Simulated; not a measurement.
# Ga2Br6: results and run times by method

Ga2Br6 has 8 atoms, and is taken here as neutral and with spin multiplicity 1. A run at the CCSD(T)/def2-TZVPP level finished in 3.4 min, on 8 threads of an Intel Xeon Platinum 8259CL (Cascade Lake).

Neighbour distances: Ga–Br 2.27 to 2.48 Å. Single points, computed with an electronic-structure code. Settings: def2-TZVPP. Each one ran with 8 threads of an Intel Xeon Platinum 8259CL (Cascade Lake).

| Method | Energy (hartree) | Wall time | Notes |
| --- | --- | --- | --- |
| LDA | −19267.65286 | 4.5 s | also forces |
| PBE-D4 | −19292.14188 | 6.9 s | also forces |
| B97M-V | −19291.51103 | 21 s | also forces |
| r²SCAN-D4 | −19294.93281 | 12 s | also forces |
| B3LYP-D4 | −19295.31212 | 21 s | also forces |
| PBE0-D4 | −19292.76064 | 22 s | also forces |
| ωB97M-V | −19293.97322 | 44 s | also forces |
| B2PLYP | −19291.79052 | 24 s |  |
| MP2 | −19282.79492 | 23 s |  |
| CCSD(T) | −19282.91904 | 3.4 min |  |

On like hardware and at like settings, r²SCAN-D4 took about 1.7 times as long as PBE-D4, and ωB97M-V about 6.4 times. No ratio to PBE-D4 is drawn for B2PLYP, MP2 or CCSD(T), since the runs differ in settings.

The CCSD(T) run was launched with `dft run input.yaml --threads 8 --pin off --max-ram 18432MiB --backend cpu --events-out ev --progress --plain --runs-dir out`.

Each time is the wall time of a single run on a host shared with other jobs, which makes it rough. The times of the program are those of a development build of December 2026. Unless noted, its times include a search for a lower state from other starts. Results belong to these settings; their convergence is not shown here.
